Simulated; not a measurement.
# Rh6B2Sn5: results and run times by method

The system is a crystal of composition Rh6B2Sn5. A run at the r²SCAN level (13 atoms, 6×6×6 k mesh) finished in 2.7 min, on 1 thread of an Arm Neoverse V2.

Cell: 13 atoms, space group P-62m, edges of 6.612, 6.612 and 5.588 Å, angles of 90°, 90° and 120°, 16.28 Å³ per atom. Single points with forces, stress, populations and field gradients, computed with an electronic-structure code. Settings: a 6×6×6 k mesh; no spin polarisation. Hardware for each run: 1 thread of an Arm Neoverse V2.

| Method | Basis | Gap (eV) | Pressure (GPa) | Largest force (eV/Å) | Wall time |
| --- | --- | --- | --- | --- | --- |
| PBE | PAW, 420 eV | none | 3.3 | 0.086 | 66 s |
| r²SCAN | PAW, 500 eV | none | −0.7 | 0.044 | 2.7 min |

No ratio is drawn from the two times, since the runs differ in settings.

Starting cell: 13 atoms, space group P-62m, edges of 6.548, 6.548 and 5.573 Å, angles of 90°, 90° and 120°, 15.92 Å³ per atom. Relaxation of cell and atoms, computed with an electronic-structure code. Settings: plane waves to 500 eV with PAW (an earlier set); a 6×6×6 k mesh; no spin polarisation. r²SCAN took 3.3 min on 4 threads of an Intel Xeon Platinum 8259CL (Cascade Lake). Result: relaxed volume 16.22 Å³/atom, no gap.

The r²SCAN (single point) run was launched with `dft run input.yaml --threads 1 --pin off --max-ram 2560MiB --backend cpu --events-out ev --progress --plain --runs-dir out`.

Each time is the wall time of a single run on a host shared with other jobs, which makes it rough. The program was a development build of December 2026, and later builds may differ in speed. The results hold for the settings shown, and need not be converged.
